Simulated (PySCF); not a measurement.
# Timings for C5O7U: PBE, CAM-B3LYP and more

C5O7U has 13 atoms, and is taken here with a charge of +2 and with spin multiplicity 1. A run at the CAM-B3LYP level (255 basis functions) took 51 s in PySCF, on 4 threads of an Arm Neoverse V1, building on an earlier run.

Neighbour distances: U–O 1.75 Å, U–C 2.72 Å, C–O 1.13 Å. Single points with forces, run with PySCF 2.14.0. Settings: U Stuttgart RSC 1997 with ECP60, O def2-SVP, C def2-SVP (255 functions); density fitting; started from an earlier run. Each one ran with 4 threads of an Arm Neoverse V1.
- PBE: 32 s; energy −1192.23230 hartree, HOMO–LUMO gap 2.63 eV
- M06-L: 45 s; energy −1192.90748 hartree, HOMO–LUMO gap 2.84 eV
- HF: 23 s; energy −1187.54035 hartree, HOMO–LUMO gap 16.14 eV
- CAM-B3LYP: 51 s; energy −1192.61299 hartree, HOMO–LUMO gap 9.06 eV

No ratio to PBE is drawn for M06-L or CAM-B3LYP, because of a start from an earlier run.

The CAM-B3LYP run was launched with `OMP_NUM_THREADS=4 python run.py`.

Each time is the wall time of a single run on a shared host, where other jobs can slow it. The results hold for the settings shown, and need not be converged.
